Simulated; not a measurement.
# The cost of calculations on Zr2O4

Zr2O4 has 6 atoms, and is taken here with a charge of −1 and with spin multiplicity 4, which need not be its ground state. A run at the MP2/def2-TZVPD level (240 basis functions) finished in 14 s, on 4 threads of an Arm Neoverse V2, building on an earlier run. Every run below took under a minute.

Neighbour distances: Zr–Zr 3.01 Å, Zr–O 1.86 to 2.01 Å. Single points, computed with an electronic-structure code. Settings: def2-TZVPD (240 functions); unrestricted; no search from other starts; core potential; started from an earlier run. Hardware for each run: 4 threads of an Arm Neoverse V2.
- BLYP-D4: 15 s; energy −395.34980 hartree
- PBE-D4: 15 s; energy −395.14414 hartree
- r²SCAN-D4: 34 s; energy −395.31034 hartree
- CAM-B3LYP-D4: 49 s; energy −395.19995 hartree
- PBE0-D4: 23 s; energy −395.03416 hartree
- MP2 (4 frozen orbitals): 14 s; energy −394.42219 hartree, correlation energy −1.54408 hartree

No ratio to PBE-D4 is drawn for the higher levels, because of a start from an earlier run. The highest filled level lies above zero in at least one run, where the extra charge is then held only by the finite basis.

The MP2 run was launched with `dft run in.yaml --threads 4 --pin off --events-out ev --progress --plain --max-ram 4787MiB`.

Times are wall-clock times, each measured once on a shared host, where other jobs can slow it. The program was a development build of December 2026, and later builds may differ in speed. The results hold for the settings shown, and need not be converged.
